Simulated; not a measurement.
# What PBE and PBE-QIDH cost for C6Ga

C6Ga has 7 atoms, and is taken here with a charge of +1 and with spin multiplicity 1. A run at the PBE-QIDH/def2-TZVP level (234 basis functions) finished in 17 s, on 4 threads of an Arm Neoverse N1, building on an earlier run. Every run below took under a minute.

Neighbour distances: Ga–C 2.03 Å, C–C 1.28 to 1.32 Å. Single points, run with an electronic-structure code. Settings: def2-TZVP (234 functions); no search from other starts; started from an earlier run. Each one ran with 4 threads of an Arm Neoverse N1.

| Method | Energy (hartree) | HOMO–LUMO gap (eV) | Wall time | Notes |
| --- | --- | --- | --- | --- |
| PBE-D4 | −2152.39867 | – | 5.5 s | also forces |
| r²SCAN-D4 | −2152.80773 | 0.05 | 8.0 s |  |
| HSE06-D4 | −2152.39941 | 0.72 | 15 s |  |
| PBE0-D4 | −2152.40930 | 1.44 | 26 s |  |
| PBE-QIDH | −2151.99359 | – | 17 s | 15 frozen orbitals |

No ratio to PBE-D4 is drawn for the higher levels, since the runs differ in settings.

The PBE-QIDH run was launched with `dft run in.yaml --threads 4 --pin off --events-out ev --progress --plain --max-ram 4787MiB`.

Each time is the wall time of a single run on a shared host, where other jobs can slow it. The program was a development build of December 2026, and later builds may differ in speed. Results belong to these settings; their convergence is not shown here.
